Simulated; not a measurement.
What PBE0 and MP2 cost for CH4BrNO

CH4BrNO has 8 atoms, and is taken here as neutral and with spin multiplicity 1. A geometry optimisation at the MP2/def2-SVPD level (136 basis functions) finished in 2.9 min, on 1 thread of an Arm Neoverse V2. Every run below took under five minutes.

Neighbour distances at the start include: C–O 1.26 Å, C–N 1.33 Å, Br–H 1.63 Å, N–H 1.02 to 1.04 Å. No bond of normal length joins HBr and CH3NO, which come within 1.33 Å. Geometry optimisations, computed with an electronic-structure code. Settings: def2-SVPD (136 functions).

Method   Energy (hartree)  Correlation energy (hartree)  Dipole (D)  Wall time  Hardware
PBE0-D4  −2743.76570       –                             7.85        2.0 min    1 thread, Arm Neoverse V1
MP2      −2742.27966       −0.76627                      –           2.9 min    1 thread, Arm Neoverse V2

No cost ratio is given, since the runs differ in hardware.

The MP2 run was launched with:
    dft run input.yaml --threads 1 --pin off --max-ram 2560MiB --backend cpu --events-out ev --progress --plain --runs-dir out

Times are wall-clock times, each measured once on a shared host, where other jobs can slow it. The program was a development build of December 2026, and later builds may differ in speed. Unless noted, its times include a search for a lower state from other starts. Results belong to these settings; their convergence is not shown here.
